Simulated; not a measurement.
# How long does CCSD(T) take for HfNH4O2Br?

HfNH4O2Br (SMILES [NH2][Hf]([OH])([OH])[Br]) has 9 atoms, and is taken here as neutral and with spin multiplicity 1. A run at the CCSD(T)/def2-SVP level (126 basis functions) took 16 s, on 4 threads of an Intel Xeon Platinum 8488C (Sapphire Rapids). Every run below took under a minute.

Neighbour distances include: Hf–Br 2.54 Å, Hf–O 1.91 Å, Hf–N 2.02 Å, O–H 0.95 Å. Single points, computed with an electronic-structure code. Settings: core potential. Each one ran with 4 threads of an Intel Xeon Platinum 8488C (Sapphire Rapids).

| Method | Basis | Energy (hartree) | Correlation energy (hartree) | HOMO–LUMO gap (eV) | Dipole (D) | Wall time | Notes |
| --- | --- | --- | --- | --- | --- | --- | --- |
| LDA | def2-TZVPP (253 functions) | −2824.94349 | – | 5.12 | – | 1.4 s |  |
| BLYP-D4 | def2-TZVPP (253 functions) | −2830.12786 | – | 4.96 | – | 2.2 s |  |
| B97M-V | def2-TZVPP (253 functions) | −2829.63842 | – | 5.55 | – | 7.0 s |  |
| r²SCAN-D4 | def2-TZVPP (253 functions) | −2830.05978 | – | 5.82 | 3.66 | 4.1 s | also forces |
| HF | def2-mTZVPP (164 functions) | −2826.72742 | – | – | – | 3.5 s |  |
| BHLYP-D4 | def2-TZVPP (253 functions) | −2829.94217 | – | 8.94 | – | 3.2 s |  |
| HSE06-D4 | def2-TZVPP (253 functions) | −2829.61188 | – | 6.44 | – | 3.4 s |  |
| PBE0-D4 | def2-TZVPP (253 functions) | −2829.61855 | – | 7.19 | – | 3.0 s |  |
| PBE-QIDH | def2-TZVPP (253 functions) | −2829.20115 | – | – | – | 6.0 s | 12 frozen orbitals |
| MP2 | def2-TZVPP (253 functions) | −2828.07378 | −1.29632 | – | – | 3.5 s | 12 frozen orbitals |
| RPA@PBE | def2-TZVPP (253 functions) | −2828.64368 | −1.94373 | – | – | 6.0 s | 12 frozen orbitals |
| CCSD(T) | def2-SVP (126 functions) | −2827.22894 | −1.04572 | – | – | 16 s | 12 frozen orbitals |

With matching settings and hardware, PBE-QIDH/def2-TZVPP took about 4.3 times as long as LDA/def2-TZVPP, MP2/def2-TZVPP about 2.5 times and RPA@PBE/def2-TZVPP about 4.3 times. No ratio to LDA/def2-TZVPP is drawn for r²SCAN-D4/def2-TZVPP or CCSD(T)/def2-SVP, since the runs differ in settings.

The CCSD(T)/def2-SVP run was launched with `dft run in.yaml --threads 4 --pin off --events-out ev --progress --plain --max-ram 10444MiB`.

Times are wall-clock times, each measured once on a host shared with other jobs, which makes it rough. The program was a development build of December 2026, and later builds may differ in speed. Unless noted, its times include a search for a lower state from other starts. Results belong to these settings; their convergence is not shown here.
